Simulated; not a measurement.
# The cost of calculations on CH3MgSi

CH3MgSi (SMILES C=[Si+][MgH]) has 6 atoms, and is taken here with a charge of +1 and with spin multiplicity 1. A geometry optimisation at the PBE0-D4/def2-TZVP level (118 basis functions) needed 36 s, on 2 threads of an Intel Xeon 6975P-C (Granite Rapids). Every run below took under a minute.

Neighbour distances: Mg–Si 2.63 Å, Si–C 1.75 Å, Mg–H 1.57 Å, C–H 1.08 Å. Single points, run with an electronic-structure code. Each run used 1 thread of an Arm Neoverse V2.

| Method | Basis | Energy (hartree) | Wall time | Notes |
| --- | --- | --- | --- | --- |
| r²SCAN-D4 | def2-SVP (65 functions) | −528.84055 | 1.5 s | no search from other starts |
| HF | STO-3G (26 functions) | −521.61348 | 0.10 s |  |

No ratio is drawn from the two times, since the runs differ in settings.

Neighbour distances at the start: Mg–Si 2.64 Å, Si–C 1.75 Å, Mg–H 1.57 Å, C–H 1.08 Å. Geometry optimisation, run with an electronic-structure code. Settings: def2-TZVP (118 functions). PBE0-D4 took 36 s on 2 threads of an Intel Xeon 6975P-C (Granite Rapids). Result: energy −528.89423 hartree.

The PBE0-D4/def2-TZVP run was launched with `dft run in.yaml --threads 2 --pin off --events-out ev --progress --plain --max-ram 4352MiB`.

Times are wall-clock times, each measured once on a shared host, where other jobs can slow it. The program was a development build of December 2026, and later builds may differ in speed. Unless noted, its times include a search for a lower state from other starts. The results hold for the settings shown, and need not be converged.
